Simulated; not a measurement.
# C2H3AlN: results and run times by method

C2H3AlN has 7 atoms, and is taken here with a charge of +1 and with spin multiplicity 1. A run at the CCSD(T)/def2-TZVPP level (177 basis functions) finished in 24 s, on 2 threads of an Arm Neoverse V2.

Neighbour distances include: Al–N 1.98 Å, C–N 1.28 to 1.41 Å, C–C 1.42 Å, Al–H 1.56 Å. Single points, run with an electronic-structure code. Settings: def2-TZVPP (177 functions). Hardware for each run: 2 threads of an Arm Neoverse V2.
- PBE-D4: 1.7 s; energy −374.52003 hartree
- r²SCAN-D4: 3.6 s; energy −374.71377 hartree
- B3LYP-D4: 2.1 s; energy −374.85430 hartree
- PBE0-D4: 1.9 s; energy −374.54857 hartree, HOMO–LUMO gap 5.24 eV
- ωB97M-V: 7.0 s; energy −374.76459 hartree
- CCSD(T) (8 frozen orbitals): 24 s; energy −374.11198 hartree, correlation energy −0.58334 hartree

At the same numerical settings on the same kind of machine, r²SCAN-D4 took about 2.1 times as long as PBE-D4, ωB97M-V about 4.1 times and CCSD(T) about 14 times.

The CCSD(T) run was launched with `dft run in.yaml --threads 2 --pin off --events-out ev --progress --plain --max-ram 4352MiB`.

Times are wall-clock times, each measured once on a host shared with other jobs, which makes it rough. The program was a development build of December 2026, and later builds may differ in speed. Unless noted, its times include a search for a lower state from other starts. Results belong to these settings; their convergence is not shown here.
